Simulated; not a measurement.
# What PBE and MP2 cost for Ni2F4

Ni2F4 has 6 atoms, and is taken here as neutral and with spin multiplicity 1. A run at the MP2/def2-TZVP level (214 basis functions) finished in 37 s, on 4 threads of an Arm Neoverse V1, building on an earlier run. Every run below took under a minute.

Neighbour distances: Ni–Ni 2.52 Å, Ni–F 1.72 to 1.87 Å. Single points, computed with an electronic-structure code. Settings: no search from other starts. Each one ran with 4 threads of an Arm Neoverse V1.

| Method | Basis | Energy (hartree) | Correlation energy (hartree) | HOMO–LUMO gap (eV) | Dipole (D) | Wall time | Notes |
| --- | --- | --- | --- | --- | --- | --- | --- |
| PBE-D4 | def2-TZVP (214 functions) | −3415.45891 | – | 0.08 | 3.24 | 3.7 s | started from an earlier run; also forces |
| r²SCAN-D4 | def2-TZVP (214 functions) | −3416.10580 | – | 0.50 | – | 7.5 s | started from an earlier run |
| HF | STO-3G (56 functions) | −3372.14848 | – | 8.70 | – | 1.2 s |  |
| BHLYP-D4 | def2-TZVP (214 functions) | −3416.01563 | – | 8.70 | – | 16 s | started from an earlier run |
| PBE0-D4 | def2-TZVP (214 functions) | −3415.41053 | – | 4.24 | – | 7.5 s | started from an earlier run |
| ωB97M-V | def2-TZVP (214 functions) | −3416.01565 | – | 9.37 | – | 49 s | started from an earlier run |
| B2PLYP | def2-TZVP (214 functions) | −3415.61877 | – | – | – | 8.5 s | 14 frozen orbitals; started from an earlier run |
| MP2 | def2-TZVP (214 functions) | −3413.82194 | −2.15951 | – | – | 37 s | 14 frozen orbitals; started from an earlier run |

No ratio to PBE-D4/def2-TZVP is drawn for the higher levels, since the runs differ in settings.

The MP2/def2-TZVP run was launched with `dft run in.yaml --threads 4 --pin off --events-out ev --progress --plain --max-ram 4787MiB`.

Each time is the wall time of a single run on a host shared with other jobs, which makes it rough. The times of the program are those of a development build of December 2026. The results hold for the settings shown, and need not be converged.
